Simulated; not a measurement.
# The cost of calculations on CH3F2Si

CH3F2Si has 7 atoms, and is taken here with a charge of +1 and with spin multiplicity 1. A run at the CCSD(T)/def2-TZVPP level (177 basis functions) took 24 s, on 2 threads of an Intel Xeon 6975P-C (Granite Rapids). Every run below took under a minute.

Neighbour distances include: Si–F 1.54 Å, Si–C 1.86 Å, C–F 1.36 Å, Si–H 1.47 Å. Single points, computed with an electronic-structure code. Settings: def2-TZVPP (177 functions). Each run used 2 threads of an Intel Xeon 6975P-C (Granite Rapids).

| Method | Energy (hartree) | Correlation energy (hartree) | HOMO–LUMO gap (eV) | Wall time | Notes |
| --- | --- | --- | --- | --- | --- |
| PBE-D4 | −528.52506 | – | – | 1.8 s |  |
| r²SCAN-D4 | −528.77939 | – | – | 2.6 s |  |
| B3LYP-D4 | −528.94147 | – | – | 1.8 s |  |
| PBE0-D4 | −528.55344 | – | 6.52 | 2.5 s |  |
| ωB97M-V | −528.82562 | – | – | 6.0 s |  |
| CCSD(T) | −528.08154 | −0.80446 | – | 24 s | 8 frozen orbitals |

On like hardware and at like settings, r²SCAN-D4 took about 1.4 times as long as PBE-D4, ωB97M-V about 3.3 times and CCSD(T) about 13 times.

The CCSD(T) run was launched with `dft run in.yaml --threads 2 --pin off --events-out ev --progress --plain --max-ram 4352MiB`.

Each time is the wall time of a single run on a host shared with other jobs, which makes it rough. The times of the program are those of a development build of December 2026. Unless noted, its times include a search for a lower state from other starts. Results belong to these settings; their convergence is not shown here.
